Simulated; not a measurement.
# SiH3S3F: results and run times by method

SiH3S3F (SMILES F[SiH2]SSS) has 8 atoms, and is taken here as neutral and with spin multiplicity 1. A run at the r²SCAN-D4/def2-SVP level (101 basis functions) finished in 2.0 s, on 2 threads of an Arm Neoverse V1.

Neighbour distances include: S–S 2.04 to 2.07 Å, Si–S 2.16 Å, Si–F 1.61 Å, S–H 1.34 Å. Single points, computed with an electronic-structure code. Hardware for each run: 2 threads of an Arm Neoverse V1.
- r²SCAN-D4 (def2-SVP, 101 functions; no search from other starts): 2.0 s; energy −1585.10398 hartree, HOMO–LUMO gap 4.07 eV
- HF (STO-3G, 44 functions): 0.26 s; energy −1564.94839 hartree

No cost ratio is given, since the runs differ in settings.

The r²SCAN-D4/def2-SVP run was launched with `dft run input.yaml --threads 2 --pin off --max-ram 5220MiB --events-out events.jsonl --progress --plain --runs-dir runs`.

Each time is the wall time of a single run on a host shared with other jobs, which makes it rough. The times of the program are those of a development build of December 2026. Unless noted, its times include a search for a lower state from other starts. The results hold for the settings shown, and need not be converged.
